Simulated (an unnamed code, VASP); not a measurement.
# How long does G₀W₀@PBE take for SnCl2?

The system is a crystal of composition SnCl2. A run at the G₀W₀@PBE level (3 atoms, 4×4×4 k mesh) finished in 49 min in VASP, with 1 MPI rank on an AMD EPYC (Zen 5).

Cell: 3 atoms, space group R3m, edges of 6.659 Å, angles of 35°, 28.95 Å³ per atom. Single points, computed with VASP 6.6.1. Settings: a 4×4×4 k mesh; no spin polarisation.

| Method | Basis | Gap (eV) | Pressure (GPa) | Largest force (eV/Å) | Wall time | Hardware | Notes |
| --- | --- | --- | --- | --- | --- | --- | --- |
| PBE | PAW (Cl, Sn_d), 500 eV | 2.51 | 1.7 | 0.021 | 49 s | 1 MPI rank, AMD EPYC (Zen 5) | also forces and stress |
| r²SCAN | PAW (Cl, Sn_d), 550 eV | 2.72 | 0.7 | 0.016 | 4.5 min | 1 MPI rank, AMD EPYC (Zen 5) | also forces and stress |
| HSE06 | PAW (Cl, Sn_d), 400 eV | 3.25 | 1.0 | 0.125 | 77 min | 1 MPI rank, Intel Xeon | also forces and stress |
| G₀W₀@LDA | PAW (Cl_GW, Sn_d_GW), 500 eV | 3.47 | – | – | 13 min | 1 MPI rank, Intel Xeon Platinum 8488C (Sapphire Rapids) | 44 bands; screening to 60 eV; PRECFOCK = Fast |
| G₀W₀@PBE | PAW (Cl_GW, Sn_d_GW), 500 eV | 3.66 | – | – | 49 min | 1 MPI rank, AMD EPYC (Zen 5) | 273 bands; screening to 120 eV; PRECFOCK = Fast |
| G₀W₀@PBEsol | PAW (Cl_GW, Sn_d_GW), 500 eV | 3.48 | – | – | 59 min | 1 MPI rank, AMD EPYC (Zen 4) | 241 bands; screening to 60 eV; PRECFOCK = Fast |

No ratio to PBE is drawn for the higher levels, since the runs differ in hardware or settings. The 3.47 eV of G₀W₀@LDA is a quasiparticle gap; its starting point has 2.37 eV. The times of r²SCAN and HSE06 include a first step with PBE, which took 57 s and 35 s. Of the 59 min for G₀W₀@PBEsol, the GW step itself took 51 min.

The cell is the same as above. Single points, run with the unnamed code. Settings: no spin polarisation.

| Method | Basis | k mesh | Gap (eV) | Pressure (GPa) | Largest force (eV/Å) | Notes |
| --- | --- | --- | --- | --- | --- | --- |
| PBE | PAW, 420 eV | 8×8×8 | 2.50 | 1.8 | 0.022 | also forces, stress and bands on a path |
| r²SCAN | PAW, 500 eV | 8×8×8 | 2.72 | 0.7 | 0.019 | also forces, stress and bands on a path |
| HSE06 | PAW, 420 eV | 4×4×4 | 3.25 | 1.1 | 0.127 | also forces, stress and bands on a path |
| G₀W₀@PBE | PAW, 420 eV | 4×4×4 | 3.76 | – | – | 600 empty bands; screening to 210 eV; contour deformation |

No ratio to PBE is drawn for r²SCAN, HSE06 or G₀W₀@PBE, since the runs differ in hardware or settings. The 3.76 eV of G₀W₀@PBE is a quasiparticle gap; its starting point has 2.50 eV.

Starting cell: 3 atoms, space group R3m, edges of 6.975 Å, angles of 33.4°, 30.44 Å³ per atom. Relaxation of cell and atoms, computed with the unnamed code. Further output: fields on a grid. Settings: plane waves to 500 eV with PAW; a 6×6×6 k mesh; no spin polarisation; r²SCAN+rVV10. Result: relaxed volume 28.95 Å³/atom, gap 2.69 eV.

Each step of the G₀W₀@PBE (VASP) run was launched with `mpirun -np 1 vasp_std > vasp.out`.

Each time is the wall time of a single run on a shared host, where other jobs can slow it. The unnamed code was a development build of December 2026. Gaps are read on the k mesh, which can miss the band edges. The results hold for the settings shown, and need not be converged.
